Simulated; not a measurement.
# What HF and r²SCAN cost for C3H9GeNSi

C3H9GeNSi (SMILES C#C[CH2][GeH2][NH][SiH3]) has 15 atoms, and is taken here as neutral and with spin multiplicity 1. A run at the r²SCAN-D4/def2-SVP level (151 basis functions) finished in 2.2 s, on 4 threads of an Arm Neoverse V1.

Neighbour distances include: Ge–N 1.82 Å, Ge–C 2.00 Å, Si–N 1.73 Å, C–C 1.20 to 1.44 Å. Single points, computed with an electronic-structure code. Each one ran with 4 threads of an Arm Neoverse V1.

| Method | Basis | Energy (hartree) | Wall time | Notes |
| --- | --- | --- | --- | --- |
| r²SCAN-D4 | def2-SVP (151 functions) | −2540.31071 | 2.2 s | no search from other starts |
| HF | STO-3G (56 functions) | −2508.52106 | 0.28 s |  |

No ratio is drawn from the two times, since the runs differ in settings.

The r²SCAN-D4/def2-SVP run was launched with `dft run input.yaml --threads 4 --pin off --max-ram 7830MiB --events-out events.jsonl --progress --plain --runs-dir runs`.

Each time is the wall time of a single run on a host shared with other jobs, which makes it rough. The times of the program are those of a development build of December 2026. Unless noted, its times include a search for a lower state from other starts. Results belong to these settings; their convergence is not shown here.
